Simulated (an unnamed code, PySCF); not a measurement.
# What KT3 and PBE0 cost for C6H11N

C6H11N (SMILES C=CC1CCN1C) has 18 atoms, and is taken here as neutral and with spin multiplicity 1. An NMR calculation at the PBE0/pcSseg-1 level (174 basis functions) finished in 31 s in PySCF, on 1 thread of an Intel Xeon at 2.6 GHz.

Neighbour distances: C–N 1.44 to 1.47 Å, C–C 1.32 to 1.54 Å, C–H 1.08 to 1.10 Å. NMR calculations with field gradients, computed with PySCF 2.14.0 (with in-house routines). Settings: pcSseg-1 (174 functions); density fitting. Each one ran with 1 thread of an Intel Xeon at 2.6 GHz.
- KT3 (also a triplet excitation): 38 s; mean C shielding 109.7 ppm, mean H shielding 28.44 ppm, HOMO–LUMO gap 4.31 eV
- PBE0 (also fields on a grid): 31 s; mean C shielding 108.5 ppm, mean H shielding 28.37 ppm, HOMO–LUMO gap 6.52 eV

No cost ratio is given, since the runs differ in settings.

Another geometry was used too. Neighbour distances: C–N 1.44 to 1.48 Å, C–C 1.32 to 1.54 Å, C–H 1.08 to 1.10 Å. Single point, run with the unnamed code. Settings: def2-SVP (153 functions); no search from other starts. r²SCAN-D4 result: energy −289.54962 hartree.

The r²SCAN-D4/def2-SVP run was launched with `dft run input.yaml --threads 4 --pin off --max-ram 7830MiB --events-out events.jsonl --progress --plain --runs-dir runs`.

Times are wall-clock times, each measured once on a shared host, where other jobs can slow it. The unnamed code was a development build of December 2026. The results hold for the settings shown, and need not be converged.
